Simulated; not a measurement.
# How long does CCSD(T) take for AlSiH2F2?

AlSiH2F2 has 6 atoms, and is taken here with a charge of −1 and with spin multiplicity 1. A run at the CCSD(T)/def2-TZVPPD level (210 basis functions) took 96 s, on 2 threads of an Arm Neoverse V1. Every run below took under five minutes.

Neighbour distances: Al–Si 2.36 Å, Al–F 1.69 Å, Al–H 1.65 Å, F–H 0.96 Å. No bond of normal length joins AlSiHF and HF, which come within 1.40 Å. Single points, computed with an electronic-structure code. Settings: def2-TZVPPD (210 functions). Each one ran with 2 threads of an Arm Neoverse V1.

| Method | Energy (hartree) | Correlation energy (hartree) | HOMO–LUMO gap (eV) | Wall time | Notes |
| --- | --- | --- | --- | --- | --- |
| PBE-D4 | −732.50537 | – | – | 4.0 s |  |
| r²SCAN-D4 | −732.83142 | – | – | 8.5 s |  |
| B3LYP-D4 | −733.02876 | – | – | 7.5 s |  |
| PBE0-D4 | −732.54649 | – | 1.51 | 5.5 s |  |
| ωB97M-V | −732.88234 | – | – | 33 s |  |
| CCSD(T) | −731.79959 | −0.77244 | – | 96 s | 12 frozen orbitals |

On like hardware and at like settings, r²SCAN-D4 took about 2.1 times as long as PBE-D4, ωB97M-V about 8.3 times and CCSD(T) about 24 times.

The CCSD(T) run was launched with `dft run in.yaml --threads 2 --pin off --events-out ev --progress --plain --max-ram 4352MiB`.

Times are wall-clock times, each measured once on a shared host, where other jobs can slow it. The program was a development build of December 2026, and later builds may differ in speed. Unless noted, its times include a search for a lower state from other starts. The results hold for the settings shown, and need not be converged.
